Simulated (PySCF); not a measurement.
# The cost of calculations on C8H8O2

C8H8O2 (SMILES C#CC=CC=COC(C)=O) has 18 atoms, and is taken here as neutral and with spin multiplicity 1. An NMR calculation at the B3LYP/def2-SVP level (180 basis functions) finished in 93 s in PySCF, on 1 thread of an Intel Xeon at 2.5 GHz. Every run below took under five minutes.

Neighbour distances: C–O 1.20 to 1.37 Å, C–C 1.20 to 1.50 Å, C–H 1.05 to 1.09 Å. NMR calculations, run with PySCF 2.14.0 (with in-house routines). Settings: density fitting. Each run used 1 thread of an Intel Xeon at 2.5 GHz.

| Method | Basis | Mean C shielding (ppm) | Mean H shielding (ppm) | HOMO–LUMO gap (eV) | Wall time |
| --- | --- | --- | --- | --- | --- |
| B3LYP | def2-SVP (180 functions) | 88.6 | 27.55 | 4.47 | 93 s |
| PBE0 | 6-31G* (156 functions) | 94.8 | 27.99 | 4.86 | 63 s |

No cost ratio is given, since the runs differ in settings.

Each time is the wall time of a single run on a shared host, where other jobs can slow it. The results hold for the settings shown, and need not be converged.
